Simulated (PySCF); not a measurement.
# The cost of calculations on C7H10Si

C7H10Si (SMILES C[SiH2]c1ccccc1) has 18 atoms, and is taken here as neutral and with spin multiplicity 1. An NMR calculation at the PBE0/pcSseg-1 level (193 basis functions) needed 29 s in PySCF, on 1 thread of an Arm Neoverse V1.

Neighbour distances: Si–C 1.89 to 1.90 Å, C–C 1.38 to 1.39 Å, Si–H 1.47 Å, C–H 1.08 to 1.09 Å. NMR calculations, run with PySCF 2.14.0 (with in-house routines). Settings: pcSseg-1 (193 functions); density fitting. Each one ran with 1 thread of an Arm Neoverse V1.
- LDA (continuum solvent, dichloromethane): 13 s; mean C shielding 63.0 ppm, mean H shielding 26.20 ppm, HOMO–LUMO gap 4.91 eV
- PBE0 (continuum solvent, chloroform; also field gradients): 29 s; mean C shielding 69.6 ppm, mean H shielding 26.72 ppm, HOMO–LUMO gap 6.81 eV

No ratio is drawn from the two times, since the runs differ in settings.

Times are wall-clock times, each measured once on a host shared with other jobs, which makes it rough. The results hold for the settings shown, and need not be converged.
